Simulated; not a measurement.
# Cu5 at 7 levels of theory: results, times and hardware

Cu5 has 5 atoms, and is taken here with a charge of −1 and with spin multiplicity 5, which need not be its ground state. A run at the MP2/def2-TZVPD level (240 basis functions) finished in 28 s, on 4 threads of an Arm Neoverse V2, building on an earlier run. Every run below took under a minute.

Neighbour distances: Cu–Cu 2.42 to 2.43 Å. Single points, computed with an electronic-structure code. Settings: unrestricted; no search from other starts. Each one ran with 4 threads of an Arm Neoverse V2.

| Method | Basis | Energy (hartree) | Correlation energy (hartree) | Wall time | Notes |
| --- | --- | --- | --- | --- | --- |
| PBE-D4 | def2-TZVPD (240 functions) | −8201.54041 | – | 12 s | started from an earlier run |
| revPBE-D4 | def2-TZVPD (240 functions) | −8202.25624 | – | 12 s | started from an earlier run |
| r²SCAN-D4 | def2-TZVPD (240 functions) | −8202.67118 | – | 30 s | started from an earlier run |
| HF | STO-3G (90 functions) | −8102.79113 | – | 16 s |  |
| PBE0-D4 | def2-TZVPD (240 functions) | −8201.47949 | – | 27 s | started from an earlier run |
| PBE-QIDH | def2-TZVPD (240 functions) | −8200.03117 | – | 52 s | 45 frozen orbitals; started from an earlier run |
| MP2 | def2-TZVPD (240 functions) | −8196.87190 | −2.21840 | 28 s | 45 frozen orbitals; started from an earlier run |

No ratio to PBE-D4/def2-TZVPD is drawn for the higher levels, because of a start from an earlier run. The highest filled level lies above zero in at least one run, where the extra charge is then held only by the finite basis. ⟨S²⟩ of the unrestricted determinant reaches 12.01, against 6.00 for a pure spin state.

The MP2/def2-TZVPD run was launched with `dft run in.yaml --threads 4 --pin off --events-out ev --progress --plain --max-ram 4787MiB`.

Times are wall-clock times, each measured once on a host shared with other jobs, which makes it rough. The program was a development build of December 2026, and later builds may differ in speed. The results hold for the settings shown, and need not be converged.
